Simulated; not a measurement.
# The cost of calculations on Rb2YInI6

The system is a crystal of composition Rb2YInI6. A run at the HSE06 level (10 atoms, 2×2×2 k mesh) needed 2.8 min, on 8 threads of an Arm Neoverse N1. Every run below took under five minutes.

Cell: 10 atoms, space group Fm-3m, edges of 8.821 Å, angles of 60°, 48.54 Å³ per atom. Single points with forces, stress and bands on a path, computed with an electronic-structure code. Settings: no spin polarisation. Hardware for each run: 8 threads of an Arm Neoverse N1.
- PBE (plane waves to 420 eV with PAW; 4×4×4 mesh): 19 s; gap 2.19 eV, pressure 0.8 GPa, largest force 0.034 eV/Å
- r²SCAN (plane waves to 500 eV with PAW; 4×4×4 mesh; also fields on a grid): 19 s; gap 2.48 eV, pressure 0.5 GPa, largest force 0.010 eV/Å
- HSE06 (plane waves to 420 eV with PAW; 2×2×2 mesh; also fields on a grid): 2.8 min; gap 2.90 eV, pressure 0.7 GPa, largest force 0.110 eV/Å
- PBE0 (plane waves to 420 eV with PAW; 2×2×2 mesh): 2.8 min; gap 3.58 eV, pressure 0.7 GPa, largest force 0.116 eV/Å

No ratio to PBE is drawn for r²SCAN, HSE06 or PBE0, since the runs differ in settings.

Starting cell: 10 atoms, space group Fm-3m, edges of 8.821 Å, angles of 60°, 48.54 Å³ per atom. Relaxation of cell and atoms, computed with an electronic-structure code. Further output: fields on a grid. Settings: plane waves to 500 eV with PAW; a 4×4×4 k mesh; no spin polarisation. r²SCAN+rVV10 took 55 s on 8 threads of an Arm Neoverse N1. Result: relaxed volume 48.54 Å³/atom, gap 2.45 eV.

The HSE06 run was launched with `dft run input.yaml --threads 8 --pin off --max-ram 11059MiB --backend cpu --events-out ev --progress --plain --runs-dir out`.

Times are wall-clock times, each measured once on a shared host, where other jobs can slow it. The program was a development build of December 2026, and later builds may differ in speed. Gaps are read on the k mesh, which can miss the band edges. Results belong to these settings; their convergence is not shown here.
